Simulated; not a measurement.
Timings for C4H4Co: PBE, PBE0 and more

C4H4Co has 9 atoms, and is taken here with a charge of +1 and with spin multiplicity 3, which need not be its ground state. A geometry optimisation at the PBE0-D4/def2-TZVPP level (244 basis functions) took 3.3 min, on 4 threads of an Intel Xeon at 2.7 GHz. Every run below took under five minutes.

Neighbour distances at the start: Co–C 2.00 Å, C–C 1.26 Å, C–H 1.10 Å. Geometry optimisations, run with an electronic-structure code. Settings: unrestricted. Each one ran with 4 threads of an Intel Xeon at 2.7 GHz.

Method   Basis                       Energy (hartree)  Wall time
PBE-D4   def2-SVP (107 functions)    −1536.51013       76 s
HF       def2-SVP (107 functions)    −1534.51290       63 s
PBE0-D4  def2-TZVPP (244 functions)  −1536.88385       3.3 min

No ratio to PBE-D4/def2-SVP is drawn for PBE0-D4/def2-TZVPP, since the runs differ in settings.

The PBE0-D4/def2-TZVPP run was launched with:
    dft run input.yaml --threads 4 --pin off --max-ram 10240MiB --backend cpu --events-out ev --progress --plain --runs-dir out

Times are wall-clock times, each measured once on a shared host, where other jobs can slow it. The program was a development build of December 2026, and later builds may differ in speed. Unless noted, its times include a search for a lower state from other starts. Results belong to these settings; their convergence is not shown here.
